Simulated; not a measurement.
# Mg16Si8CO33 at 2 levels of theory: results, times and hardware

The system is a slab of composition Mg16Si8CO33. A run at the r²SCAN+rVV10 level (58 atoms, 2×2×1 k mesh) took 4.6 min, on 8 threads of an Arm Neoverse N1. Every run below took under five minutes.

Cell: 58 atoms, edges of 9.512, 11.960 and 21.544 Å, angles of 90°. Single points with forces, computed with an electronic-structure code. Settings: a 2×2×1 k mesh; no spin polarisation. Each run used 8 threads of an Arm Neoverse N1.
- PBE (plane waves to 420 eV with PAW): 66 s; gap 1.76 eV, largest force 3.449 eV/Å
- r²SCAN+rVV10 (plane waves to 500 eV with PAW): 4.6 min; gap 2.29 eV, largest force 3.783 eV/Å

No cost ratio is given, since the runs differ in settings. The forces show that the atoms are well away from equilibrium.

The r²SCAN+rVV10 run was launched with `dft run input.yaml --threads 8 --pin off --max-ram 12288MiB --backend cpu --events-out ev --progress --plain --runs-dir out`.

Times are wall-clock times, each measured once on a shared host, where other jobs can slow it. The program was a development build of December 2026, and later builds may differ in speed. Gaps lie between the cell's highest filled and lowest empty level on the k mesh. The results hold for the settings shown, and need not be converged.
